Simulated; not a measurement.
# The cost of calculations on Li12F12

Li12F12 has 24 atoms, and is taken here with a charge of +1 and with spin multiplicity 2. A run at the PBE0-D4/def2-SVP level (276 basis functions) needed 51 s, on 4 threads of an Arm Neoverse V2. Every run below took under a minute.

Neighbour distances: Li–F 1.78 to 2.08 Å, Li–Li 2.44 to 3.13 Å. Single points, computed with an electronic-structure code. Settings: def2-SVP (276 functions); unrestricted; no search from other starts. Each run used 4 threads of an Arm Neoverse V2.
- PBE-D4 (started from an earlier run): 34 s; energy −1287.36995 hartree
- PBE0-D4: 51 s; energy −1287.37066 hartree

No cost ratio is given, since the runs differ in settings.

The PBE0-D4 run was launched with `dft run in.yaml --threads 4 --pin off --events-out ev --progress --plain --max-ram 6963MiB`.

Times are wall-clock times, each measured once on a shared host, where other jobs can slow it. The times of the program are those of a development build of December 2026. The results hold for the settings shown, and need not be converged.
